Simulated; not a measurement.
# How long does B97 take for CH8BFSi2?

CH8BFSi2 (SMILES B[SiH2][SiH](C)F) has 13 atoms, and is taken here as neutral and with spin multiplicity 3, which need not be its ground state. A run at the B97/ANO-RCC-VTZP level (270 basis functions) needed 23 s, on 4 threads of an AMD EPYC 7B13 (Zen 3). Every run below took under a minute.

Neighbour distances include: Si–Si 2.44 Å, Si–F 1.85 Å, Si–C 2.06 Å, B–Si 2.29 Å. The geometry need not be a minimum. Single point with forces, computed with an electronic-structure code. Settings: ANO-RCC-VTZP (270 functions); unrestricted. B97 took 23 s on 4 threads of an AMD EPYC 7B13 (Zen 3). Result: energy −747.42872 hartree, dipole 4.69 D.

Another geometry was used too. Neighbour distances: Si–F 2.01 Å, Si–C 2.32 Å. No bond of normal length joins its 11 pieces, which come within 1.36 Å. The geometry need not be a minimum. Single point, run with an electronic-structure code. Settings: def2-mTZVPP (156 functions); unrestricted. BLYP-D3(BJ) took 4.8 s on 4 threads of an AMD EPYC 7B13 (Zen 3). Result: energy −746.24653 hartree.

The B97/ANO-RCC-VTZP run was launched with `dft run in.yaml --threads 4 --pin off --events-out ev --progress --plain --max-ram 10444MiB`.

Times are wall-clock times, each measured once on a shared host, where other jobs can slow it. The program was a development build of December 2026, and later builds may differ in speed. Unless noted, its times include a search for a lower state from other starts. The results hold for the settings shown, and need not be converged.
